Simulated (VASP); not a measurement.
# W (Im-3m) in VASP: a series of runs

The runs below take W through band structure, optimise, elastic constants, with PBEsol, PBE.

All numbers are computed with VASP 6.6.1; they aren't measurements. Logs are shortened: lines on timing, memory, paths and dates and some standing lists are left out, and cuts for length are marked.

## Step 1: The structure

It takes space group Im-3m (No. 229, cubic). The conventional cell has a = 3.165 Å, b = 3.165 Å, c = 3.165 Å, α = 90.00°, β = 90.00°, γ = 90.00°. Around W (site symmetry m-3m) lie 8 W at 2.74 Å.

## Step 2: Band structure, PBEsol

Contents of INCAR:

```
GGA = PS ; ISMEAR = 1
SIGMA = 0.05 ; LWAVE = False
LCHARG = False ; NBANDS = 31
PREC = Accurate ; LASPH = True
LREAL = False ; ALGO = Normal
EDIFF = 1E-7 ; NELM = 120
GGA_COMPAT = False ; ENCUT = 500
LMAXMIX = 6
```

Contents of KPOINTS:

```
Automatic mesh
0
Gamma
  19 19 19
  0 0 0
```

Contents of KPOINTS_OPT:

```
path GHNGPH,PN
12
line-mode
reciprocal
 0.0000000000  0.0000000000  0.0000000000  G
 0.5000000000 -0.5000000000  0.5000000000  H

 0.5000000000 -0.5000000000  0.5000000000  H
 0.0000000000  0.0000000000  0.5000000000  N

 0.0000000000  0.0000000000  0.5000000000  N
 0.0000000000  0.0000000000  0.0000000000  G

 0.0000000000  0.0000000000  0.0000000000  G
 0.2500000000  0.2500000000  0.2500000000  P

 0.2500000000  0.2500000000  0.2500000000  P
 0.5000000000 -0.5000000000  0.5000000000  H

 0.2500000000  0.2500000000  0.2500000000  P
 0.0000000000  0.0000000000  0.5000000000  N
```

Contents of POSCAR:

```
W
1.0
   -1.5823450000      1.5823450000      1.5823450000
    1.5823450000     -1.5823450000      1.5823450000
    1.5823450000      1.5823450000     -1.5823450000
W
1
Direct
    0.0000000000      0.0000000000      0.0000000000
```

Potentials or basis: VASP PAW PBE potentials, release 64 (W_sv).

Run with:

```
> cat potpaw_PBE.64/W_sv/POTCAR > POTCAR
> mpirun -np 1 vasp_std > vasp.out
```

OUTCAR:

```text
GGA = PS
   ISMEAR = 1
   PREC = Accurate
   LASPH = True
   LREAL = False
   EDIFF = 1E-7
   NELM = 120
   ENCUT = 500

 ion  position               nearest neighbor table
   1  0.000  0.000  0.000-

  LATTYP: Found a body centered cubic cell.
 ALAT       =     3.1646900000

  Lattice vectors:

 A1 = (  -1.5823450000,   1.5823450000,   1.5823450000)
 A2 = (   1.5823450000,  -1.5823450000,   1.5823450000)
 A3 = (   1.5823450000,   1.5823450000,  -1.5823450000)

Analysis of symmetry for initial positions (statically):
=====================================================================
 Subroutine PRICEL returns:
 Original cell was already a primitive cell.

 Routine SETGRP: Setting up the symmetry group for a
 body centered cubic supercell.

 Subroutine GETGRP returns: Found 48 space group operations
 (whereof 48 operations were pure point group operations)
 out of a pool of 48 trial point group operations.

The static configuration has the point symmetry O_h .

Analysis of symmetry for dynamics (positions and initial velocities):
=====================================================================
 Subroutine PRICEL returns:
 Original cell was already a primitive cell.

 Routine SETGRP: Setting up the symmetry group for a
 body centered cubic supercell.

 Subroutine GETGRP returns: Found 48 space group operations
 (whereof 48 operations were pure point group operations)
 out of a pool of 48 trial point group operations.

The dynamic configuration has the point symmetry O_h .

 Subroutine INISYM returns: Found 48 space group operations
 (whereof 48 operations are pure point group operations),
 and found     1 'primitive' translations

----------------------------------------------------------------------------------------

                                     Primitive cell

  volume of cell :      15.8476

  direct lattice vectors                    reciprocal lattice vectors
    -1.582345000  1.582345000  1.582345000     0.000000000  0.315986716  0.315986716
     1.582345000 -1.582345000  1.582345000     0.315986716  0.000000000  0.315986716
     1.582345000  1.582345000 -1.582345000     0.315986716  0.315986716  0.000000000

  length of vectors
     2.740701935  2.740701935  2.740701935     0.446872699  0.446872699  0.446872699

  position of ions in fractional coordinates (direct lattice)
     0.000000000  0.000000000  0.000000000

  ion indices of the primitive-cell ions
   primitive index   ion index
                 1           1

----------------------------------------------------------------------------------------

 KPOINTS: Automatic mesh

Automatic generation of k-mesh.
 Grid dimensions read from file:
 generate k-points for:   19   19   19

 Generating k-lattice:

  Cartesian coordinates                     Fractional coordinates (reciprocal lattice)
     0.000000000  0.016630880  0.016630880     0.052631579  0.000000000  0.000000000
     0.016630880  0.000000000  0.016630880     0.000000000  0.052631579  0.000000000
     0.016630880  0.016630880  0.000000000     0.000000000  0.000000000  0.052631579

  Length of vectors
     0.023519616  0.023519616  0.023519616

  Shift w.r.t. Gamma in fractional coordinates (k-lattice)
     0.000000000  0.000000000  0.000000000

 Subroutine IBZKPT returns following result:
 ===========================================

 Found    220 irreducible k-points:

 Following reciprocal coordinates:
            Coordinates               Weight
  0.000000  0.000000  0.000000      1.000000
  0.052632  0.000000  0.000000     12.000000
  0.105263  0.000000  0.000000     12.000000
  0.157895  0.000000  0.000000     12.000000
  0.210526  0.000000  0.000000     12.000000
  0.263158  0.000000  0.000000     12.000000
[... 16 lines left out ...]
  0.263158  0.105263  0.000000     48.000000
  0.315789  0.105263  0.000000     48.000000
 [... further k-points ...]
   k-points           NKPTS =    220   k-points in BZ     NKDIM =    220   number of bands    NBANDS=     31
   number of dos      NEDOS =    301   number of ions     NIONS =      1
   total plane-waves  NPLWV =   8000
   dimension x,y,z NGX =    20 NGY =   20 NGZ =   20
   dimension x,y,z NGXF=    40 NGYF=   40 NGZF=   40
   ions per type =               1
   NGX,Y,Z   is equivalent  to a cutoff of  12.13, 12.13, 12.13 a.u.
   NGXF,Y,Z  is equivalent  to a cutoff of  24.26, 24.26, 24.26 a.u.
 SYSTEM =  unknown system
   PREC   = accura    normal or accurate (medium, high low for compatibility)
   ISTART =      0    job   : 0-new  1-cont  2-samecut
   ICHARG =      2    charge: 1-file 2-atom 10-const
   ISPIN  =      1    spin polarized calculation?
   LNONCOLLINEAR =      F non collinear calculations
   LSORBIT =      F    spin-orbit coupling
   LASPH  =      T    aspherical Exc in radial PAW
   ENCUT  =  500.0 eV  36.75 Ry    6.06 a.u.   5.00  5.00  5.00*2*pi/ulx,y,z
   NELM   =    120;   NELMIN=  2; NELMDL= -5     # of ELM steps
   EDIFF  = 0.1E-06   stopping-criterion for ELM
   LREAL  =      F    real-space projection
   EDIFFG = 0.1E-05   stopping-criterion for IOM
   NSW    =      0    number of steps for IOM
   IBRION =     -1    ionic relax: 0-MD 1-quasi-New 2-CG
   NFREE  =      0    steps in history (QN), initial steepest desc. (CG)
   ISIF   =      2    stress and relaxation
   ISYM   =      2    0-nonsym 1-usesym 2-fastsym
   POTIM  = 0.5000    time-step for ionic-motion
   TEBEG  =    0.0;   TEEND  =   0.0 temperature during run

   SCALEE = 1.0000    scale energy and forces
   PSTRESS=    0.0 pullay stress
   NELECT =      14.0000    total number of electrons
   NUPDOWN=      -1.0000    fix difference up-down
   EMIN   =  10.00;   EMAX   =-10.00  energy-range for DOS
   EFERMI =   0.00;   METHOD = LEGACY
   ISMEAR =     1;   SIGMA  =   0.05  broadening in eV -4-tet -1-fermi 0-gaus
   EFERMI_NEDOS =   21; number of points for ismear=-14 and -15
   IALGO  =     38    algorithm
   IMIX   =      4    mixing-type and parameters
     AMIX     =   0.40;   BMIX     =  1.00
     AMIX_MAG =   1.60;   BMIX_MAG =  1.00
  volume/ion in A,a.u.               =      15.85       106.94
  Fermi-wavevector in a.u.,A,eV,Ry     =   1.570832  2.968442 33.572544  2.467512
  Thomas-Fermi vector in A             =   2.672506
   LORBIT       =      0    0 simple, 1 ext, 2 COOP (PROOUT), +10 PAW based schemes
   GGA     = PS    functional components
   LHFCALC =     F    Hartree Fock is set to
   AEXX    =    0.0000 exact exchange contribution
   IVDW    =     0    specifies the selected vdW correction
   LEPSILON=     F    determine dielectric tensor
   LRPA    =     F    only Hartree local field effects (RPA)

   CSHIFT  =0.1000    complex shift for real part using Kramers Kronig

   OMEGAMAX=  -1.0    maximum frequency
 non-spin polarized calculation
 Methfessel and Paxton  Order N= 1 SIGMA  =   0.05
  energy-cutoff  :      500.00
  volume of cell :       15.85
 maximum number of plane-waves:       420
   NGX =  9   NGY =  9   NGZ =  9

 number of electron      14.0000004 magnetization

 Free energy of the ion-electron system (eV)
  ---------------------------------------------------
  ext. energy  EPLUGINS =         0.00000000
  ---------------------------------------------------
  free energy    TOTEN  =       -13.80591415 eV

  energy without entropy =      -13.80586869  energy(sigma->0) =      -13.80589899

 E-fermi :  11.2389     XC(G=0): -13.7613

 val. band max:       11.2254845487   @ k =  -0.2105   0.2632   0.1053
 cond. band min:      11.2483813296   @ k =  -0.3158   0.3158   0.2105
 fundamental gap:      0.0228967808
 Fermi energy:        11.2388680062

 k-point     1 :       0.0000    0.0000    0.0000
  band No.  band energies     occupation
      1     -62.8589      2.00000
      2     -26.4170      2.00000
      3     -26.4170      2.00000
      4     -26.4170      2.00000
      5       1.6234      2.00000
      6      10.0482      2.00000
[... 11 lines left out ...]
     18      41.0556      0.00000
     19      49.6171      0.00000

 k-point     2 :       0.0526    0.0000    0.0000
  band No.  band energies     occupation
      1     -62.8553      2.00000
      2     -26.4551      2.00000
      3     -26.4289      2.00000
      4     -26.4172      2.00000
      5       1.7584      2.00000
      6       9.9656      2.00000
[... 11 lines left out ...]
     18      42.6500      0.00000
     19      49.4272      0.00000

 k-point     3 :       0.1053    0.0000    0.0000
  band No.  band energies     occupation
      1     -62.8449      2.00000
      2     -26.5641      2.00000
      3     -26.4630      2.00000
      4     -26.4178      2.00000
      5       2.1501      2.00000
      6       9.7356      2.00000
[... 11 lines left out ...]
     18      45.2744      0.00000
     19      47.6329      0.00000

 k-point     4 :       0.1579    0.0000    0.0000
  band No.  band energies     occupation
      1     -62.8286      2.00000
      2     -26.7296      2.00000
      3     -26.5153      2.00000
      4     -26.4186      2.00000
      5       2.7551      2.00000
      6       9.4028      2.00000
[... 11 lines left out ...]
     18      45.5526      0.00000
     19      46.5702      0.00000

 k-point     5 :       0.2105    0.0000    0.0000
  band No.  band energies     occupation
      1     -62.8083      2.00000
      2     -26.9308      2.00000
      3     -26.5798      2.00000
      4     -26.4198      2.00000
      5       3.4904      2.00000
      6       9.0209      2.00000
[... 11 lines left out ...]
     18      44.3195      0.00000
     19      46.0387      0.00000

 k-point     6 :       0.2632    0.0000    0.0000
  band No.  band energies     occupation
      1     -62.7862      2.00000
      2     -27.1441      2.00000
      3     -26.6491      2.00000
      4     -26.4210      2.00000
      5       4.2145      2.00000
      6       8.6385      2.00000
[... 11 lines left out ...]
     18      44.7452      0.00000
     19      46.1192      0.00000

 k-point     7 :       0.3158    0.0000    0.0000
  band No.  band energies     occupation
      1     -62.7646      2.00000
      2     -27.3463      2.00000
      3     -26.7157      2.00000
      4     -26.4222      2.00000
      5       4.7409      2.00000
      6       8.2941      2.00000
[... 11 lines left out ...]
     18      46.1227      0.00000
     19      46.5339      0.00000

 k-point     8 :       0.3684    0.0000    0.0000
  band No.  band energies     occupation
      1     -62.7460      2.00000
      2     -27.5170      2.00000
      3     -26.7727      2.00000
      4     -26.4233      2.00000
      5       4.9744      2.00000
      6       8.0150      2.00000
[... 256 lines left out ...]
 k-point    20 :       0.1053    0.1053    0.0000
  band No.  band energies     occupation
      1     -62.8196      2.00000
      2     -26.8164      2.00000
      3     -26.5151      2.00000
      4     -26.4528      2.00000
      5       3.1054      2.00000
      6       9.3568      2.00000
[... 11 lines left out ...]
     18      43.4093      0.00000
     19      47.3611      0.00000

 k-point    21 :       0.1579    0.1053   -0.0000
  band No.  band energies     occupation
      1     -62.8003      2.00000
      2     -26.9934      2.00000
      3     -26.5785      2.00000
      4     -26.4636      2.00000
      5       3.8269      2.00000
      6       9.0192      2.00000
[... 11 lines left out ...]
     18      42.3459      0.00000
     19      47.2475      0.00000

 k-point    22 :       0.2105    0.1053    0.0000
  band No.  band energies     occupation
      1     -62.7793      2.00000
      2     -27.1784      2.00000
      3     -26.6565      2.00000
      4     -26.4688      2.00000
      5       4.5603      2.00000
      6       8.6472      2.00000
[... 11 lines left out ...]
     18      42.0851      0.00000
     19      46.8394      0.00000

 k-point    23 :       0.2632    0.1053    0.0000
  band No.  band energies     occupation
      1     -62.7589      2.00000
      2     -27.3528      2.00000
      3     -26.7349      2.00000
      4     -26.4723      2.00000
      5       5.1143      2.00000
      6       8.3239      2.00000
[... 11 lines left out ...]
     18      43.3489      0.00000
     19      46.2200      0.00000

 k-point    24 :       0.3158    0.1053    0.0000
  band No.  band energies     occupation
      1     -62.7412      2.00000
      2     -27.4998      2.00000
      3     -26.8031      2.00000
      4     -26.4747      2.00000
      5       5.3631      2.00000
      6       8.0733      2.00000
[... 11 lines left out ...]
     18      45.1783      0.00000
     19      45.3879      0.00000

 [... further k-points ...]

 [bands above 19 left out]

------------------------ aborting loop because EDIFF is reached ----------------------------------------

  FORCE on cell =-STRESS in cart. coord.  units (eV):
  Direction    XX          YY          ZZ          XY          YZ          ZX
  --------------------------------------------------------------------------------------
  -------------------------------------------------------------------------------------
  Total       -0.2840277     -0.2840277     -0.2840277     -0.0000000     -0.0000000      0.0000000
  in kB      -28.7149244    -28.7149244    -28.7149244     -0.0000000     -0.0000000      0.0000000
  external PRESSURE =     -28.7149244 kB  Pullay stress =       0.0000000 kB

 VOLUME and BASIS-vectors are now :
 -----------------------------------------------------------------------------
  energy-cutoff  :      500.00
  volume of cell :       15.85
      direct lattice vectors                 reciprocal lattice vectors
    -1.582345000  1.582345000  1.582345000     0.000000000  0.315986716  0.315986716
     1.582345000 -1.582345000  1.582345000     0.315986716  0.000000000  0.315986716
     1.582345000  1.582345000 -1.582345000     0.315986716  0.315986716  0.000000000

 POSITION                                       TOTAL-FORCE (eV/Angst)
 -----------------------------------------------------------------------------------
      0.00000      0.00000      0.00000         0.000000      0.000000     -0.000000
 -----------------------------------------------------------------------------------
    total drift:                               -0.000000     -0.000000      0.000000

  FREE ENERGIE OF THE ION-ELECTRON SYSTEM (eV)
  ---------------------------------------------------
  free  energy   TOTEN  =       -13.8059141453 eV

  energy  without entropy=      -13.8058686890  energy(sigma->0) =      -13.80589899
```

Run time: 46 s. Hardware: 1 thread of AMD EPYC 9R45 (Zen 5), shared host; peak memory 0.2 GiB.

What came out:

```yaml
Free_energy: -13.8059 eV
Pressure: -2.9 GPa
Band_gap_along_the_path: none (metal or under the smearing width)
```

Levels at the corners of the path, in eV from the Fermi level:
```tsv
point	band 5	band 6	band 7	band 8	band 9	band 10
Γ	-9.62	-1.19	-1.19	-1.19	2.28	2.28
H	-5.81	-5.81	5.23	5.23	5.23	8.30
H	-5.81	-5.81	5.23	5.23	5.23	8.30
N	-6.25	-3.53	0.74	2.18	3.16	6.22
N	-6.25	-3.53	0.74	2.18	3.16	6.22
Γ	-9.62	-1.19	-1.19	-1.19	2.28	2.28
Γ	-9.62	-1.19	-1.19	-1.19	2.28	2.28
P	-2.92	-2.92	-2.92	3.32	3.32	6.61
P	-2.92	-2.92	-2.92	3.32	3.32	6.61
H	-5.81	-5.81	5.23	5.23	5.23	8.30
P	-2.92	-2.92	-2.92	3.32	3.32	6.61
N	-6.25	-3.53	0.74	2.18	3.16	6.22
```

Caveat: the PAW data sets were made with another functional, which shifts forces and pressure a little; spin-orbit coupling is left out, which moves the levels of the heavy elements.

## Step 3: Optimise, PBEsol

Contents of INCAR:

```
GGA = PS ; ISMEAR = 1
SIGMA = 0.4 ; LWAVE = False
LCHARG = False ; NBANDS = 12
PREC = SingleN ; LASPH = False
LREAL = False ; ALGO = Normal
EDIFF = 0.001 ; NELM = 120
GGA_COMPAT = False ; ENCUT = 220
LMAXMIX = 2
```

Contents of KPOINTS:

```
Automatic mesh
0
Gamma
  9 9 9
  0 0 0
```

KPOINTS_OPT is that of step 2.

POSCAR is that of step 2.

Potentials or basis: VASP PAW PBE potentials, release 64 (W_sv).

Run with:

```
> cat potpaw_PBE.64/W_sv/POTCAR > POTCAR
> mpirun -np 1 vasp_std > vasp.out
```

Wall time 3.6 min (1 thread of AMD EPYC 9R45 (Zen 5), shared host).

The run converged, but a check on its numbers failed (symmetry, net force, bounds or a known fault of this set-up), so they aren't taken as properties of the crystal.

Caveat: the cutoff lies under the usual one of these potentials, so the numbers hold a large basis-set error; the PAW data sets were made with another functional, which shifts forces and pressure a little.

## Step 4: Elastic constants, PBE

Contents of INCAR:

```
ALGO = Normal ; EDIFF = 1E-8
ENCUT = 600 ; GGA = PE
IBRION = 6 ; ISIF = 3
ISMEAR = -1 ; LASPH = T
LCHARG = F ; LREAL = F
LWAVE = F ; NBANDS = 13
NELM = 60 ; NFREE = 2
NSW = 1 ; POTIM = 0.015
PREC = Accurate ; SIGMA = 0.05
```

Contents of KPOINTS:

```
k-points
0
Gamma
  9 9 9
```

POSCAR is that of step 3.

Run with:

```
> cat potpaw_PBE.64/W_sv/POTCAR > POTCAR
> mpirun -np 1 vasp_std > vasp.out
```

Wall time 1.7 min (1 thread of Intel Xeon 6975P-C (Granite Rapids), shared host); peak memory 0.21 GiB.

It converged, with:

```
Elastic constants C11, C12, C44 : 510, 242, 118 GPa
Voigt bulk modulus              : 331 GPa
```

Elastic tensor in Voigt notation (GPa, in the Cartesian axes of the cell as first typed):
```
510 242 242   0   0   0
242 510 242   0   0   0
242 242 510   0   0   0
  0   0   0 118   0   0
  0   0   0   0 118   0
  0   0   0   0   0 118
```

Clamped-ion elastic tensor (GPa):
```
510 242 242   0   0   0
242 510 242   0   0   0
242 242 510   0   0   0
  0   0   0 118   0   0
  0   0   0   0 118   0
  0   0   0   0   0 118
```

Note on the elastic constants: the cell is under a pressure of 6.0 GPa, the mean of the first three numbers on the first "in kB" line of OUTCAR. That line isn't among those quoted here. With IBRION = 6, VASP's tables follow a convention in which the nine constants of the upper-left block (C11, C12, …, C33) lack the cell's pressure, while stability, moduli and sound speeds follow from the slopes of stress against strain, which include it. So 6.0 GPa was added to those nine, and the others, such as C44, are unchanged. That makes C11 510 GPa in place of 504, and the Voigt bulk modulus 331 GPa in place of 325.

Caveat: the cell is under stress, which shifts elastic constants. Spin-orbit coupling is left out, which matters for the levels of W.
